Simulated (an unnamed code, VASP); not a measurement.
KF: results and run times by method

The system is a crystal of composition KF. A relaxation of cell and atoms at the r²SCAN+rVV10 level (4 atoms, 8×8×6 k mesh) finished in 51 s in the unnamed code, on 2 threads of an AMD EPYC 7R13 (Zen 3).

Starting cell: 4 atoms, space group Cmcm, edges of 5.417, 5.417 and 4.028 Å, angles of 90°, 90° and 143.3°, 17.64 Å³ per atom. Relaxation of cell and atoms, run with the unnamed code. Settings: plane waves to 500 eV with PAW; an 8×8×6 k mesh; no spin polarisation. r²SCAN+rVV10 took 51 s on 2 threads of an AMD EPYC 7R13 (Zen 3). Result: relaxed volume 16.95 Å³/atom, gap 7.22 eV.

Starting cell: 4 atoms, space group Cmcm, edges of 5.521, 5.521 and 3.681 Å, angles of 90°, 90° and 133.9°, 20.20 Å³ per atom. Relaxation of cell and atoms, computed with VASP 6.6.1. Settings: plane waves to 600 eV with PAW (F, K_sv); a 4×4×6 k mesh; no spin polarisation. PBE result: relaxed volume 19.33 Å³/atom, gap 5.83 eV.

The r²SCAN+rVV10 run was launched with:
    dft run input.yaml --threads 2 --pin off --max-ram 20275MiB --backend cpu --events-out ev --progress --plain --runs-dir out

Times are wall-clock times, each measured once on a shared host, where other jobs can slow it. The times of the unnamed code are those of a development build of December 2026. Gaps are read on the k mesh, which can miss the band edges. Results belong to these settings; their convergence is not shown here.
